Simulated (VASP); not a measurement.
# HfO: results and run times by method

The system is HfO in a periodic box. A run at the PBE0 level (2 atoms, 1×1×1 k mesh) took 6.8 min in VASP, with 4 MPI ranks on an Intel Xeon Platinum 8375C (Ice Lake). Every run below took under ten minutes.

Cell: 2 atoms, edges of 12.000, 12.000 and 13.000 Å, angles of 90°. Single points with forces and stress, computed with VASP 6.6.1. Settings: plane waves to 700 eV with PAW (Hf_sv_GW, O_h_GW); a 1×1×1 k mesh; no spin polarisation.
- PBE: 94 s with 4 MPI ranks on an Intel Xeon Platinum 8488C (Sapphire Rapids); gap 1.68 eV, largest force 0.868 eV/Å
- PBE0: 6.8 min with 4 MPI ranks on an Intel Xeon Platinum 8375C (Ice Lake); gap 3.69 eV, largest force 0.332 eV/Å

No ratio is drawn from the two times, since the runs differ in hardware and settings. From PBE to PBE0 the gap goes from 1.68 to 3.69 eV. The time of PBE0 includes a first step with PBE, which took 1.7 min.

Each step of the PBE0 run was launched with `mpirun -np 4 vasp_gam > vasp.out`.

Each time is the wall time of a single run on a shared host, where other jobs can slow it. Gaps lie between the cell's highest filled and lowest empty level on the k mesh. The results hold for the settings shown, and need not be converged.
